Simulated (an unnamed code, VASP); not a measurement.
# How long does r²SCAN take for CsBBr4?

The system is a crystal of composition CsBBr4. A relaxation of cell and atoms at the r²SCAN+rVV10 level (6 atoms, 6×6×6 k mesh) finished in 1.9 min in the unnamed code, on 2 threads of an AMD EPYC 7R13 (Zen 3).

Starting cell: 6 atoms, space group I-4, edges of 6.474 Å, angles of 102.1°, 102.1° and 125.4°, 32.74 Å³ per atom. Relaxation of cell and atoms, computed with the unnamed code. Settings: plane waves to 500 eV with PAW; a 6×6×6 k mesh; no spin polarisation. r²SCAN+rVV10 took 1.9 min on 2 threads of an AMD EPYC 7R13 (Zen 3). Result: relaxed volume 31.35 Å³/atom, gap 5.22 eV.

The cell is the same as at the start above. Single point with forces and stress, run with VASP 6.6.1. Settings: plane waves to 500 eV with PAW (B, Br, Cs_sv); a 4×4×4 k mesh; no spin polarisation; PBEsol. Result: gap 4.65 eV, pressure 0.1 GPa, largest force 0.023 eV/Å.

The r²SCAN+rVV10 run was launched with `dft run input.yaml --threads 2 --pin off --max-ram 29491MiB --backend cpu --events-out ev --progress --plain --runs-dir out`.

Each time is the wall time of a single run on a host shared with other jobs, which makes it rough. The times of the unnamed code are those of a development build of December 2026. Gaps are read on the k mesh, which can miss the band edges. Results belong to these settings; their convergence is not shown here.
